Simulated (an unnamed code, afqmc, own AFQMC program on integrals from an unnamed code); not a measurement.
# How long does CCSD(T) take for C2H7ClHfINO?

C2H7ClHfINO has 14 atoms, and is taken here as neutral and with spin multiplicity 1. A run at the CCSD(T)/def2-QZVPP level (671 basis functions) finished in 11 min in the unnamed code, on one NVIDIA H100 GPU and 2 threads of an AMD EPYC 7R13 (Zen 3).

Neighbour distances include: Hf–I 2.75 Å, Hf–Cl 2.38 Å, Hf–O 1.90 Å, Hf–N 2.00 Å. Single points, run with the unnamed code. Settings: core potential. Hardware for each run: one NVIDIA H100 GPU and 2 threads of an AMD EPYC 7R13 (Zen 3).

| Method | Basis | Energy (hartree) | Correlation energy (hartree) | Wall time | Notes |
| --- | --- | --- | --- | --- | --- |
| PBE | def2-TZVP (293 functions) | −1016.25050 | – | 10 s | unrestricted |
| r²SCAN | def2-TZVP (293 functions) | −1016.68656 | – | 12 s | unrestricted |
| HF | def2-SVP (167 functions) | −1012.70795 | – | 6.0 s | unrestricted |
| B3LYP | def2-TZVP (293 functions) | −1016.82110 | – | 10 s | unrestricted |
| PBE0 | def2-TZVP (293 functions) | −1016.29575 | – | 9.5 s | unrestricted |
| ωB97M-V | def2-TZVP (293 functions) | −1016.48191 | – | 13 s | unrestricted |
| B2PLYP | def2-TZVP (293 functions) | −1015.94378 | – | 9.0 s | 22 frozen orbitals; unrestricted |
| CCSD(T) | def2-TZVPP (370 functions) | −1014.49328 | −1.35739 | 17 s | 22 frozen orbitals |
| CCSD(T) | def2-QZVPP (671 functions) | −1014.61435 | −1.45424 | 11 min | 22 frozen orbitals |

No ratio to PBE/def2-TZVP is drawn for the higher levels, because of different settings or searches for a lower state. A busy host probably lengthened several of these runs.

The geometry is the same as above. Single point, run with afqmc (an in-house AFQMC program). Settings: def2-SVP (167 functions); 44 correlated electrons; integrals made beforehand. AFQMC/CISD (phaseless, with the CISD trial state; statistical error 0.58 millihartree) result: energy −1013.77456 hartree.

The CCSD(T)/def2-QZVPP run was launched with `dft run in.yaml --threads 2 --pin off --events-out ev --progress --plain --max-ram 49920MiB --backend cuda --devices 0, --max-vram 37GiB`.

Times are wall-clock times, each measured once on a host shared with other jobs, which makes it rough. Other jobs may have used the GPU too. The times of the unnamed code are those of a development build of December 2026. Unless noted, its times include a search for a lower state from other starts. The results hold for the settings shown, and need not be converged.
